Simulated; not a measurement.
# How long does PBE0 take for Cu2In2Se4?

Cu2In2Se4 has 8 atoms, and is taken here with a charge of +1 and with spin multiplicity 2. A run at the PBE0-D4/def2-SVP level (242 basis functions) finished in 15 s, on 4 threads of an AMD EPYC 9R45 (Zen 5). Every run below took under a minute.

Neighbour distances include: In–Se 2.92 to 3.12 Å, Cu–In 2.99 to 3.03 Å, Se–Se 2.41 Å, Cu–Se 2.30 to 2.32 Å. Single points, computed with an electronic-structure code. Settings: def2-SVP (242 functions); unrestricted; no search from other starts; core potential. Each run used 4 threads of an AMD EPYC 9R45 (Zen 5).

| Method | Energy (hartree) | Wall time | Notes |
| --- | --- | --- | --- |
| LDA | −13246.18762 | 2.8 s | started from an earlier run |
| PBE-D4 | −13264.09984 | 4.6 s | started from an earlier run |
| PBE0-D4 | −13264.36721 | 15 s |  |

No ratio to PBE-D4 is drawn for PBE0-D4, since the runs differ in settings.

The PBE0-D4 run was launched with `dft run in.yaml --threads 4 --pin off --events-out ev --progress --plain --max-ram 6963MiB`.

Each time is the wall time of a single run on a shared host, where other jobs can slow it. The program was a development build of December 2026, and later builds may differ in speed. The results hold for the settings shown, and need not be converged.
